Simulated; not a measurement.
# ZnF4: results and run times by method

ZnF4 has 5 atoms, and is taken here with a charge of −2 and with spin multiplicity 3, which need not be its ground state. A run at the PBE0-D4/def2-TZVPD level (211 basis functions) finished in 53 s, on 4 threads of an Arm Neoverse V2. Every run below took under a minute.

Neighbour distances: Zn–F 1.96 Å. Single points, run with an electronic-structure code. Settings: def2-TZVPD (211 functions); unrestricted; no search from other starts. Each one ran with 4 threads of an Arm Neoverse V2.

| Method | Energy (hartree) | Wall time | Notes |
| --- | --- | --- | --- |
| PBE-D4 | −2178.29036 | 19 s | started from an earlier run |
| r²SCAN-D4 | −2178.73833 | 42 s | started from an earlier run |
| PBE0-D4 | −2178.25887 | 53 s |  |

No ratio to PBE-D4 is drawn for r²SCAN-D4 or PBE0-D4, because of different settings or a start from an earlier run. The highest filled level lies above zero in at least one run, where the extra charge is then held only by the finite basis.

The PBE0-D4 run was launched with `dft run in.yaml --threads 4 --pin off --events-out ev --progress --plain --max-ram 3916MiB`.

Times are wall-clock times, each measured once on a shared host, where other jobs can slow it. The times of the program are those of a development build of December 2026. The results hold for the settings shown, and need not be converged.
